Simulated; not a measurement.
The cost of calculations on CH6GaNSi

CH6GaNSi has 10 atoms, and is taken here as neutral and with spin multiplicity 1. A run at the CCSD(T)/def2-TZVPP level (236 basis functions) needed 81 s, on 4 threads of an AMD EPYC 7R13 (Zen 3). Every run below took under five minutes.

Neighbour distances include: Ga–Si 2.45 Å, Ga–N 2.14 Å, Si–C 1.92 Å, C–N 1.28 Å. Single points, run with an electronic-structure code. Hardware for each run: 4 threads of an AMD EPYC 7R13 (Zen 3).

Method     Basis                       Energy (hartree)  Correlation energy (hartree)  HOMO–LUMO gap (eV)  Dipole (D)  Wall time  Notes
LDA        def2-TZVPP (236 functions)  −2305.80028       –                             2.83                –           1.1 s
revPBE-D4  def2-TZVPP (236 functions)  −2310.62626       –                             2.99                –           1.5 s
B97M-V     def2-TZVPP (236 functions)  −2310.38388       –                             3.51                –           6.5 s
r²SCAN-D4  def2-TZVPP (236 functions)  −2310.73928       –                             3.35                3.51        3.3 s      also forces
BHLYP-D4   def2-TZVPP (236 functions)  −2310.75585       –                             7.27                –           2.4 s
HSE06-D4   def2-TZVPP (236 functions)  −2310.33416       –                             4.31                –           2.6 s
PBE0-D4    def2-TZVPP (236 functions)  −2310.34740       –                             5.09                –           2.4 s
B2PLYP     def2-TZVPP (236 functions)  −2310.26136       –                             –                   –           4.1 s      16 frozen orbitals
MP2        def2-QZVPP (453 functions)  −2309.06726       −1.00349                      –                   –           16 s       16 frozen orbitals
RPA@PBE    def2-TZVPP (236 functions)  −2309.15342       −1.21471                      –                   –           3.6 s      16 frozen orbitals
CCSD(T)    def2-TZVPP (236 functions)  −2308.80319       −0.79269                      –                   –           81 s       16 frozen orbitals

With matching settings and hardware, B2PLYP/def2-TZVPP took about 3.9 times as long as LDA/def2-TZVPP, RPA@PBE/def2-TZVPP about 3.4 times and CCSD(T)/def2-TZVPP about 77 times. No ratio to LDA/def2-TZVPP is drawn for r²SCAN-D4/def2-TZVPP or MP2/def2-QZVPP, since the runs differ in settings.

The CCSD(T)/def2-TZVPP run was launched with:
    dft run in.yaml --threads 4 --pin off --events-out ev --progress --plain --max-ram 10444MiB

Times are wall-clock times, each measured once on a host shared with other jobs, which makes it rough. The times of the program are those of a development build of December 2026. Unless noted, its times include a search for a lower state from other starts. Results belong to these settings; their convergence is not shown here.
